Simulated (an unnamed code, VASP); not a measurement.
# Al10 at 2 levels of theory: results, times and hardware

The system is an interface cell of composition Al10. A relaxation of the atoms and part of the cell at the r²SCAN level (10 atoms, 14×14×5 k mesh) took 1.8 min in the unnamed code, on 4 threads of an Intel Xeon Platinum 8259CL (Cascade Lake).

Starting cell: 10 atoms, edges of 2.822, 4.888 and 12.510 Å, angles of 90°, 90° and 106.8°. Relaxation of the atoms and part of the cell, computed with the unnamed code. Further output: fields on a grid. Settings: plane waves to 500 eV with PAW (an earlier set); a 14×14×5 k mesh; no spin polarisation. r²SCAN took 1.8 min on 4 threads of an Intel Xeon Platinum 8259CL (Cascade Lake). Result: no gap.

Another structure of this composition: 10 atoms, edges of 4.041, 6.389 and 7.225 Å, angles of 90°. Single point with forces and stress, computed with VASP 6.6.1. Settings: plane waves to 400 eV with PAW (Al); a 10×6×7 k mesh; no spin polarisation; PBE. Result: no gap.

The r²SCAN run was launched with `dft run input.yaml --threads 4 --pin off --max-ram 10240MiB --backend cpu --events-out ev --progress --plain --runs-dir out`.

Each time is the wall time of a single run on a shared host, where other jobs can slow it. The times of the unnamed code are those of a development build of December 2026. Results belong to these settings; their convergence is not shown here.
